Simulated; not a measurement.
# Ba7HfZr8O24 at 2 levels of theory: results, times and hardware

The system is a supercell of composition Ba7HfZr8O24. A run at the HSE06 level (40 atoms, 1×1×1 shifted k mesh) finished in 10 s, on one NVIDIA GB200 GPU and 8 threads of an Arm Neoverse V2. Every run below took under a minute.

Cell: 40 atoms, edges of 8.362 Å, angles of 90°, 14.62 Å³ per atom. Single point with forces, populations and analysis of states, run with an electronic-structure code. Settings: plane waves to 420 eV with PAW; a 1×1×1 shifted k mesh; no spin polarisation; symmetry off. HSE06 took 10 s on one NVIDIA GB200 GPU and 8 threads of an Arm Neoverse V2. Result: gap 0.99 eV, largest force 0.635 eV/Å.

The forces show that the atoms are well away from equilibrium.

Starting cell: 40 atoms, edges of 8.362 Å, angles of 90°, 14.62 Å³ per atom. Its atoms' positions may differ from those above. Relaxation of the atoms, computed with an electronic-structure code. Further output: populations. Settings: plane waves to 420 eV with PAW; a 1×1×1 shifted k mesh; no spin polarisation; symmetry off. PBEsol took 11 s on one NVIDIA GB200 GPU and 8 threads of an Arm Neoverse V2. Result: gap 0.39 eV.

The HSE06 run was launched with `dft run in.yaml --threads 8 --pin off --max-ram 118750MiB --runs-dir r --events-out ev --progress --plain --backend cuda --devices 0, --max-vram 170GiB`.

Each time is the wall time of a single run on a shared host, where other jobs can slow it. Other jobs may have used the GPU too. The program was a development build of December 2026, and later builds may differ in speed. Gaps lie between the cell's highest filled and lowest empty level on the k mesh. The 1×1×1 mesh is coarse, and a denser one would cost more. Results belong to these settings; their convergence is not shown here.
